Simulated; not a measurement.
# Timings for Ru14Cu: LDA, r²SCAN and more

The system is a supercell of composition Ru14Cu. A run at the r²SCAN level (15 atoms, 4×4×2 k mesh) took 26 s, on one NVIDIA H100 GPU and 2 threads of an AMD EPYC 7R13 (Zen 3).

Cell: 15 atoms, edges of 5.445, 5.445 and 8.574 Å, angles of 90°, 90° and 120°, 14.68 Å³ per atom. Single points with forces, computed with an electronic-structure code. Settings: a 4×4×2 k mesh; no spin polarisation. Each one ran with one NVIDIA H100 GPU and 2 threads of an AMD EPYC 7R13 (Zen 3).
- LDA (plane waves to 420 eV with PAW (an earlier set)): 11 s; no gap, largest force 0.162 eV/Å
- PBEsol (plane waves to 420 eV with PAW (an earlier set)): 11 s; no gap, largest force 0.103 eV/Å
- r²SCAN (plane waves to 500 eV with PAW (an earlier set)): 26 s; no gap, largest force 0.086 eV/Å

No ratio to LDA is drawn for r²SCAN, since the runs differ in settings.

Times are wall-clock times, each measured once on a shared host, where other jobs can slow it. Other jobs may have used the GPU too. The times of the program are those of a development build of December 2026. Results belong to these settings; their convergence is not shown here.
